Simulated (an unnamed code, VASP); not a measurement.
# MgW at 2 levels of theory: results, times and hardware

The system is a crystal of composition MgW. A relaxation of cell and atoms at the r²SCAN level (6 atoms, 3×3×4 k mesh) needed 53 s in the unnamed code, on 1 thread of a virtual AMD Turin (Zen 5).

Starting cell: 6 atoms, space group P6/mmm, edges of 6.148, 6.148 and 4.961 Å, angles of 90°, 90° and 120°, 27.07 Å³ per atom. Relaxation of cell and atoms, run with the unnamed code. Settings: plane waves to 500 eV with PAW; a 3×3×4 k mesh; no spin polarisation. r²SCAN took 53 s on 1 thread of a virtual AMD Turin (Zen 5). Result: relaxed volume 18.63 Å³/atom, no gap.

Starting cell: 2 atoms, space group P6/mmm, edges of 2.781, 2.781 and 5.424 Å, angles of 90°, 90° and 120°, 18.16 Å³ per atom. Relaxation of cell and atoms, computed with VASP 6.6.1. Settings: plane waves to 600 eV with PAW (Mg, W_sv); an 8×8×4 k mesh; no spin polarisation; PBE. Result: relaxed volume 18.70 Å³/atom, no gap.

The r²SCAN run was launched with `dft run input.yaml --threads 1 --pin off --max-ram 3072MiB --backend cpu --events-out ev --progress --plain --runs-dir out`.

Each time is the wall time of a single run on a host shared with other jobs, which makes it rough. The unnamed code was a development build of December 2026, and later builds may differ in speed. The results hold for the settings shown, and need not be converged.
